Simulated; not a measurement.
# What BLYP and CCSD(T) cost for CH5GeO

CH5GeO (SMILES [CH2][GeH2][OH]) has 8 atoms, and is taken here as neutral and with spin multiplicity 2. A run at the CCSD(T)/def2-TZVPP level (180 basis functions) finished in 2.8 min, on 4 threads of an Arm Neoverse V1.

Neighbour distances include: Ge–O 1.78 Å, Ge–C 1.91 Å, Ge–H 1.55 Å, O–H 0.96 Å. Single points, computed with an electronic-structure code. Settings: unrestricted. Each one ran with 4 threads of an Arm Neoverse V1.

| Method | Basis | Energy (hartree) | Correlation energy (hartree) | Dipole (D) | Wall time | Notes |
| --- | --- | --- | --- | --- | --- | --- |
| BLYP-D4 | def2-TZVPP (180 functions) | −2193.36953 | – | – | 2.1 s |  |
| revPBE-D4 | def2-TZVPP (180 functions) | −2193.15902 | – | – | 2.0 s |  |
| B97M-V | def2-TZVPP (180 functions) | −2192.93485 | – | – | 9.5 s |  |
| r²SCAN-D4 | def2-TZVPP (180 functions) | −2193.27757 | – | 1.03 | 5.5 s | also forces |
| HSE06-D4 | def2-TZVPP (180 functions) | −2192.94779 | – | – | 3.1 s |  |
| LC-ωPBE | def2-TZVPP (180 functions) | −2193.00758 | – | – | 2.5 s |  |
| PBE0-D4 | def2-TZVPP (180 functions) | −2192.95374 | – | – | 2.9 s |  |
| B2PLYP | def2-TZVPP (180 functions) | −2192.88751 | – | – | 4.3 s | 11 frozen orbitals |
| MP2 | def2-QZVPP (353 functions) | −2192.02395 | −0.93970 | – | 16 s | 11 frozen orbitals |
| RPA@PBE | def2-TZVPP (180 functions) | −2192.03684 | −1.05225 | – | 4.1 s | 11 frozen orbitals |
| CCSD(T) | def2-TZVPP (180 functions) | −2191.73201 | −0.69559 | – | 2.8 min | 11 frozen orbitals |

No ratio to BLYP-D4/def2-TZVPP is drawn for the higher levels, because of different settings or searches for a lower state.

The CCSD(T)/def2-TZVPP run was launched with `dft run in.yaml --threads 4 --pin off --events-out ev --progress --plain --max-ram 10444MiB`.

Times are wall-clock times, each measured once on a shared host, where other jobs can slow it. The program was a development build of December 2026, and later builds may differ in speed. Unless noted, its times include a search for a lower state from other starts. The results hold for the settings shown, and need not be converged.
